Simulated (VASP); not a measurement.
# Ti14SiN16: results and run times by method

The system is a supercell of composition Ti14SiN16. A run at the r²SCAN level (31 atoms, 3×3×3 k mesh) took 93 min in VASP, with 1 MPI rank on an Intel Xeon.

Cell: 31 atoms, edges of 7.355 Å, angles of 109.5°, 9.88 Å³ per atom. Single points with forces and stress, run with VASP 6.6.1. Settings: a 3×3×3 k mesh; no spin polarisation.
- LDA (plane waves to 520 eV with PAW (N, Si, Ti_sv)): 29 min with 1 MPI rank on an AMD EPYC (Zen 5); no gap, pressure −11.9 GPa, largest force 0.248 eV/Å
- PBEsol (plane waves to 520 eV with PAW (N, Si, Ti_sv)): 27 min with 1 MPI rank on an AMD EPYC (Zen 5); no gap, pressure −5.9 GPa, largest force 0.185 eV/Å
- r²SCAN (plane waves to 580 eV with PAW (N, Si, Ti_sv)): 93 min with 1 MPI rank on an Intel Xeon; no gap, pressure −0.4 GPa, largest force 0.309 eV/Å

No ratio to LDA is drawn for r²SCAN, since the runs differ in hardware and settings. The time of r²SCAN includes a first step with PBE, which took 38 min.

Each step of the r²SCAN run was launched with `mpirun -np 1 vasp_std > vasp.out`.

Each time is the wall time of a single run on a host shared with other jobs, which makes it rough. Results belong to these settings; their convergence is not shown here.
